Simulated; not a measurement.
What PBE and B2PLYP cost for C4H16N4V

C4H16N4V has 25 atoms, and is taken here with a charge of +1 and with spin multiplicity 1. A run at the B2PLYP/def2-TZVP level (389 basis functions) took 18 s, on 6 threads of an Intel Xeon at 2.7 GHz, building on an earlier run.

Neighbour distances: V–N 1.86 Å, C–N 1.45 Å, N–H 1.03 Å, C–H 1.11 to 1.12 Å. Single points, computed with an electronic-structure code. Settings: def2-TZVP (389 functions); no search from other starts. Each run used 6 threads of an Intel Xeon at 2.7 GHz.

Method   Energy (hartree)  HOMO–LUMO gap (eV)  Wall time  Notes
PBE-D4   −1324.37945       0.55                4.8 s      started from an earlier run
PBE0-D4  −1324.37206       2.99                11 s
B2PLYP   −1324.53069       –                   18 s       13 frozen orbitals; started from an earlier run

No ratio to PBE-D4 is drawn for PBE0-D4 or B2PLYP, because of different settings or a start from an earlier run.

The B2PLYP run was launched with:
    dft run in.yaml --threads 6 --pin off --events-out ev --progress --plain --max-ram 7833MiB

Each time is the wall time of a single run on a host shared with other jobs, which makes it rough. The times of the program are those of a development build of December 2026. Results belong to these settings; their convergence is not shown here.
